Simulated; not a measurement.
# RhF3: results and run times by method

The system is a crystal of composition RhF3. A relaxation of cell and atoms at the r²SCAN level (8 atoms, 9×9×9 k mesh) needed 4.0 min, on 1 thread of an Arm Neoverse V1. Every run below took under five minutes.

Starting cell: 8 atoms, space group R-3c, edges of 5.419 Å, angles of 54.9°, 12.39 Å³ per atom. Relaxations of cell and atoms, run with an electronic-structure code. Settings: a 9×9×9 k mesh; no spin polarisation.

| Method | Basis | Relaxed volume (Å³/atom) | Gap (eV) | Wall time | Hardware |
| --- | --- | --- | --- | --- | --- |
| PBE | PAW, 420 eV | 12.43 | 0.78 | 52 s | 1 thread, Arm Neoverse V2 |
| r²SCAN | PAW, 500 eV | 11.70 | 1.38 | 4.0 min | 1 thread, Arm Neoverse V1 |

No ratio is drawn from the two times, since the runs differ in hardware and settings.

The r²SCAN run was launched with `dft run input.yaml --threads 1 --pin off --max-ram 2560MiB --backend cpu --events-out ev --progress --plain --runs-dir out`.

Each time is the wall time of a single run on a shared host, where other jobs can slow it. The program was a development build of December 2026, and later builds may differ in speed. Gaps are read on the k mesh, which can miss the band edges. The results hold for the settings shown, and need not be converged.
